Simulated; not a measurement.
Timings for C5H11NO: SVWN5 and B3LYP

C5H11NO (SMILES CC(C)(C)C(N)=O) has 18 atoms, and is taken here as neutral and with spin multiplicity 3, which need not be its ground state. A run at the B3LYP-D4/def2-TZVP level (283 basis functions) needed 90 s, on 4 threads of an Intel Xeon at 2.5 GHz (Skylake/Cascade Lake). Every run below took under five minutes.

Neighbour distances include: C–O 1.22 Å, C–N 1.36 Å, C–C 1.53 to 1.54 Å, N–H 1.00 to 1.01 Å. Single point with forces, run with an electronic-structure code. Settings: def2-TZVP (283 functions); unrestricted. B3LYP-D4 took 90 s on 4 threads of an Intel Xeon at 2.5 GHz (Skylake/Cascade Lake). Result: energy −327.12442 hartree, dipole 1.91 D.

Another geometry was used too. Neighbour distances include: C–O 1.21 Å, C–N 1.36 Å, C–C 1.52 to 1.53 Å, N–H 1.00 Å. Single point, run with an electronic-structure code. Settings: 6-31++G** (192 functions); unrestricted. SVWN5 took 34 s on 2 threads of an AMD EPYC 7R13 (Zen 3). Result: energy −324.16225 hartree.

The B3LYP-D4/def2-TZVP run was launched with:
    dft run input.yaml --threads 4 --pin off --max-ram 11264MiB --backend cpu --events-out ev --progress --plain --runs-dir out

Each time is the wall time of a single run on a shared host, where other jobs can slow it. The times of the program are those of a development build of December 2026. Unless noted, its times include a search for a lower state from other starts. The results hold for the settings shown, and need not be converged.
